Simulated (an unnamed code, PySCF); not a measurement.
What CCSD(T) cost for C6H10

C6H10 (SMILES C#CC(C)(C)C) has 16 atoms, and is taken here as neutral and with spin multiplicity 1. A run at the CCSD(T)/def2-TZVPP level (326 basis functions) needed 15 s in the unnamed code, on one NVIDIA H100 GPU and 2 threads of an AMD EPYC 7R13 (Zen 3).

Neighbour distances: C–C 1.20 to 1.53 Å, C–H 1.06 to 1.09 Å. Single points, run with the unnamed code. Each run used one NVIDIA H100 GPU and 2 threads of an AMD EPYC 7R13 (Zen 3).

Method     Basis                       Energy (hartree)  Correlation energy (hartree)  HOMO–LUMO gap (eV)  Dipole (D)  Wall time  Notes
LDA        def2-TZVPP (326 functions)  −232.45446        –                             6.69                –           2.1 s
BLYP-D4    def2-TZVPP (326 functions)  −234.58014        –                             6.58                –           2.2 s
B97M-V     def2-TZVPP (326 functions)  −234.69145        –                             7.07                –           2.7 s
r²SCAN-D4  def2-TZVPP (326 functions)  −234.53451        –                             7.28                0.76        2.7 s      also forces
HSE06-D4   def2-TZVPP (326 functions)  −234.38035        –                             7.95                –           3.1 s
LC-ωPBE    def2-TZVPP (326 functions)  −234.52360        –                             13.56               –           3.2 s
PBE0-D4    def2-TZVPP (326 functions)  −234.39596        –                             8.72                –           2.7 s
PBE-QIDH   def2-TZVPP (326 functions)  −234.35558        –                             –                   –           4.3 s      6 frozen orbitals
MP2        def2-QZVPP (642 functions)  −234.13948        −1.07123                      –                   –           8.0 s      6 frozen orbitals
RPA@PBE    def2-TZVPP (326 functions)  −234.67260        −1.66801                      –                   –           4.5 s      6 frozen orbitals
CCSD(T)    def2-TZVPP (326 functions)  −234.16278        −1.10504                      –                   –           15 s       6 frozen orbitals

No ratio to LDA/def2-TZVPP is drawn for the higher levels, because of different settings or a GPU on a shared host.

Another geometry was used too. Neighbour distances: C–C 1.20 to 1.54 Å, C–H 1.06 to 1.09 Å. Single points, computed with PySCF 2.14.0. Settings: def2-TZVPD (312 functions); density fitting. Each one ran with 2 threads of an AMD EPYC (Zen 3).

Method  Energy (hartree)  HOMO–LUMO gap (eV)  Dipole (D)
PBE     −234.34514        6.10                0.76
r²SCAN  −234.52792        7.02                0.77
HF      −233.05498        12.06               0.73
PBE0    −234.38260        7.89                0.75

The CCSD(T)/def2-TZVPP run was launched with:
    dft run in.yaml --threads 2 --pin off --events-out ev --progress --plain --max-ram 22528MiB --backend cuda --devices 0, --max-vram 18GiB

Times are wall-clock times, each measured once on a shared host, where other jobs can slow it. Other jobs may have used the GPU too. The times of the unnamed code are those of a development build of December 2026. Unless noted, its times include a search for a lower state from other starts. Results belong to these settings; their convergence is not shown here.
